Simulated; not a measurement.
# InBNH2 at 3 levels of theory: results, times and hardware

InBNH2 has 5 atoms, and is taken here with a charge of +1 and with spin multiplicity 1. A run at the CCSD(T)/def2-TZVPP level (140 basis functions) needed 12 s, on 1 thread of an Intel Xeon 6975P-C (Granite Rapids). Every run below took under a minute.

Neighbour distances: In–N 2.61 Å, B–N 1.28 Å, N–H 1.02 Å, B–H 1.19 Å. Single points, run with an electronic-structure code. Settings: core potential. Each run used 1 thread of an Intel Xeon 6975P-C (Granite Rapids).

| Method | Basis | Energy (hartree) | Correlation energy (hartree) | HOMO–LUMO gap (eV) | Wall time | Notes |
| --- | --- | --- | --- | --- | --- | --- |
| PBE0 | def2-TZVPD (148 functions) | −270.66284 | – | 6.47 | 2.6 s | also forces |
| CCSD(T) | def2-TZVPP (140 functions) | −269.94346 | −0.57416 | – | 12 s | 6 frozen orbitals |

No cost ratio is given, since the runs differ in settings.

Another geometry was used too. Neighbour distances: In–N 2.62 Å, B–N 1.27 Å, N–H 1.01 Å, B–H 1.14 Å. Single point, run with an electronic-structure code. Settings: def2-SVP (64 functions); no search from other starts; core potential. r²SCAN-D4 took 0.70 s on 1 thread of an Intel Xeon 6975P-C (Granite Rapids). Result: energy −270.68487 hartree, HOMO–LUMO gap 5.27 eV.

The CCSD(T)/def2-TZVPP run was launched with `dft run input.yaml --threads 1 --pin off --max-ram 2610MiB --events-out events.jsonl --progress --plain --runs-dir runs`.

Each time is the wall time of a single run on a host shared with other jobs, which makes it rough. The program was a development build of December 2026, and later builds may differ in speed. Unless noted, its times include a search for a lower state from other starts. Results belong to these settings; their convergence is not shown here.
